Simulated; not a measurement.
# Timings for InSiH3ClF: r²SCAN, CCSD(T) and more

InSiH3ClF (SMILES F[SiH2][InH][Cl]) has 7 atoms, and is taken here as neutral and with spin multiplicity 1. A run at the CCSD(T)/def2-SVP level (91 basis functions) finished in 13 s, on 1 thread of an Intel Xeon at 2.7 GHz. Every run below took under a minute.

Neighbour distances include: In–Cl 2.38 Å, In–Si 2.57 Å, Si–F 1.63 Å, In–H 1.72 Å. Single points, computed with an electronic-structure code. Settings: core potential. Each run used 1 thread of an Intel Xeon at 2.7 GHz.

| Method | Basis | Energy (hartree) | Correlation energy (hartree) | HOMO–LUMO gap (eV) | Dipole (D) | Wall time | Notes |
| --- | --- | --- | --- | --- | --- | --- | --- |
| PBE0 | def2-TZVPD (212 functions) | −1041.27691 | – | 5.47 | 1.86 | 16 s | also forces |
| MP2 | def2-TZVPP (207 functions) | −1039.85157 | −0.84171 | – | – | 15 s | 15 frozen orbitals |
| CCSD(T) | def2-SVP (91 functions) | −1039.15629 | −0.54874 | – | – | 13 s | 15 frozen orbitals |

No ratio to PBE0/def2-TZVPD is drawn for MP2/def2-TZVPP or CCSD(T)/def2-SVP, since the runs differ in settings.

Another geometry was used too. Neighbour distances include: In–Cl 2.32 Å, In–Si 2.60 Å, Si–F 1.61 Å, In–H 1.78 Å. Single point, computed with an electronic-structure code. Settings: def2-SVP (91 functions); no search from other starts; core potential. r²SCAN-D4 took 2.4 s on 1 thread of an Intel Xeon at 2.7 GHz. Result: energy −1041.21558 hartree, HOMO–LUMO gap 4.06 eV.

The CCSD(T)/def2-SVP run was launched with `dft run input.yaml --threads 1 --pin off --max-ram 2610MiB --events-out events.jsonl --progress --plain --runs-dir runs`.

Times are wall-clock times, each measured once on a host shared with other jobs, which makes it rough. The times of the program are those of a development build of December 2026. Unless noted, its times include a search for a lower state from other starts. Results belong to these settings; their convergence is not shown here.
